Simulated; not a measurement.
# SnN3H7: results and run times by method

SnN3H7 has 11 atoms, and is taken here with a charge of +1 and with spin multiplicity 2. A run at the PBE-QIDH/x2c-TZVPPall level (251 basis functions) needed 53 s, on 4 threads of an Intel Xeon Platinum 8259CL (Cascade Lake).

Neighbour distances: Sn–N 2.03 to 2.04 Å, Sn–H 1.72 Å, N–H 1.02 Å. Single point, computed with an electronic-structure code. Settings: def2-TZVPD (230 functions); unrestricted; core potential. PBE0 took 43 s on 2 threads of an Arm Neoverse V2. Result: energy −382.33371 hartree.

Another geometry was used too. Neighbour distances: Sn–N 2.02 Å, Sn–H 1.71 Å, N–H 1.01 Å. Single point with forces, run with an electronic-structure code. Settings: x2c-TZVPPall (251 functions); unrestricted. PBE-QIDH (21 frozen orbitals) took 53 s on 4 threads of an Intel Xeon Platinum 8259CL (Cascade Lake). Result: energy −6343.78037 hartree.

The PBE-QIDH/x2c-TZVPPall run was launched with `dft run in.yaml --threads 4 --pin off --events-out ev --progress --plain --max-ram 10444MiB`.

Each time is the wall time of a single run on a host shared with other jobs, which makes it rough. The times of the program are those of a development build of December 2026. Unless noted, its times include a search for a lower state from other starts. Results belong to these settings; their convergence is not shown here.
